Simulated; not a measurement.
# C3H7NOS: results and run times by method

C3H7NOS (SMILES CSC=C(N)O) has 13 atoms, and is taken here as neutral and with spin multiplicity 1. A run at the CCSD(T)/def2-TZVPP level (295 basis functions) took 6.0 s, on one NVIDIA H100 GPU and 2 threads of an AMD EPYC 7R13 (Zen 3). Every run below took under ten seconds.

Neighbour distances include: C–S 1.74 to 1.81 Å, C–O 1.34 Å, C–N 1.36 Å, C–C 1.36 Å. Single points, run with an electronic-structure code. Each one ran with one NVIDIA H100 GPU and 2 threads of an AMD EPYC 7R13 (Zen 3).

| Method | Basis | Energy (hartree) | Correlation energy (hartree) | HOMO–LUMO gap (eV) | Dipole (D) | Wall time | Notes |
| --- | --- | --- | --- | --- | --- | --- | --- |
| PBE-D4 | def2-TZVPP (295 functions) | −646.35007 | – | 4.48 | 1.79 | 1.9 s | also forces |
| r²SCAN-D4 | def2-TZVPP (295 functions) | −646.64744 | – | 4.99 | 1.84 | 2.2 s | also forces |
| PBE0-D4 | def2-TZVPP (295 functions) | −646.39525 | – | 6.54 | – | 1.5 s |  |
| ωB97M-V | def2-TZVPP (295 functions) | −646.68637 | – | 10.40 | 1.68 | 3.9 s | also forces |
| ωB97X-V | def2-TZVPP (295 functions) | −646.66977 | – | 10.86 | – | 3.6 s |  |
| B2PLYP | def2-TZVPP (295 functions) | −646.47908 | – | – | – | 2.9 s | 10 frozen orbitals |
| MP2 | def2-QZVPP (565 functions) | −645.85146 | −1.20705 | – | – | 3.8 s | 10 frozen orbitals |
| CCSD(T) | def2-TZVPP (295 functions) | −645.83831 | −1.21666 | – | – | 6.0 s | 10 frozen orbitals |

No ratio to PBE-D4/def2-TZVPP is drawn for the higher levels, because of different settings or a GPU on a shared host.

The CCSD(T)/def2-TZVPP run was launched with `dft run in.yaml --threads 2 --pin off --events-out ev --progress --plain --max-ram 22528MiB --backend cuda --devices 0, --max-vram 18GiB`.

Times are wall-clock times, each measured once on a host shared with other jobs, which makes it rough. Other jobs may have used the GPU too. The program was a development build of December 2026, and later builds may differ in speed. Unless noted, its times include a search for a lower state from other starts. Results belong to these settings; their convergence is not shown here.
